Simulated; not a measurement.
# The cost of calculations on C6H17NW

C6H17NW has 25 atoms, and is taken here with a charge of +1 and with spin multiplicity 2. A run at the PBE0-D4/def2-TZVP level (359 basis functions) took 5.5 s, on one NVIDIA H100 GPU and 2 threads of an AMD EPYC 7R13 (Zen 3). Every run below took under ten seconds.

Neighbour distances include: W–N 1.73 Å, W–C 2.14 to 2.19 Å, C–N 1.42 Å, C–C 1.52 Å. Single points, computed with an electronic-structure code. Settings: def2-TZVP (359 functions); unrestricted; no search from other starts; core potential. Hardware for each run: one NVIDIA H100 GPU and 2 threads of an AMD EPYC 7R13 (Zen 3).

| Method | Energy (hartree) | Wall time | Notes |
| --- | --- | --- | --- |
| PBE-D4 | −360.18575 | 3.1 s | started from an earlier run |
| r²SCAN-D4 | −360.39005 | 4.7 s | started from an earlier run |
| PBE0-D4 | −360.15369 | 5.5 s |  |

No ratio to PBE-D4 is drawn for r²SCAN-D4 or PBE0-D4, because of different settings or a start from an earlier run.

The PBE0-D4 run was launched with `dft run in.yaml --threads 2 --pin off --events-out ev --progress --plain --max-ram 22528MiB --backend cuda --devices 0, --max-vram 18GiB`.

Times are wall-clock times, each measured once on a shared host, where other jobs can slow it. Other jobs may have used the GPU too. The times of the program are those of a development build of December 2026. Results belong to these settings; their convergence is not shown here.
